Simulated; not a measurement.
# What PBE0 and CCSD(T) cost for CuPS

CuPS (SMILES [P]1=[S+][Cu-]1) has 3 atoms, and is taken here as neutral and with spin multiplicity 3, which need not be its ground state. A run at the CCSD(T)/def2-TZVPP level (148 basis functions) took 7.1 min, on 1 thread of an Intel Xeon at 2.5 GHz (Skylake/Cascade Lake).

Neighbour distances: Cu–S 2.29 Å, Cu–P 2.20 Å, P–S 2.11 Å. Single points, run with an electronic-structure code. Settings: unrestricted. Each run used 1 thread of an Intel Xeon at 2.5 GHz (Skylake/Cascade Lake).

| Method | Basis | Energy (hartree) | Correlation energy (hartree) | Dipole (D) | Wall time | Notes |
| --- | --- | --- | --- | --- | --- | --- |
| PBE0 | def2-TZVPD (137 functions) | −2379.57668 | – | 3.86 | 20 s | also forces |
| CCSD(T) | def2-TZVPP (148 functions) | −2378.33077 | −1.10222 | – | 7.1 min | 15 frozen orbitals |

No cost ratio is given, since the runs differ in settings.

The CCSD(T)/def2-TZVPP run was launched with `dft run input.yaml --threads 1 --pin off --max-ram 2610MiB --events-out events.jsonl --progress --plain --runs-dir runs`.

Times are wall-clock times, each measured once on a host shared with other jobs, which makes it rough. The times of the program are those of a development build of December 2026. Unless noted, its times include a search for a lower state from other starts. The results hold for the settings shown, and need not be converged.
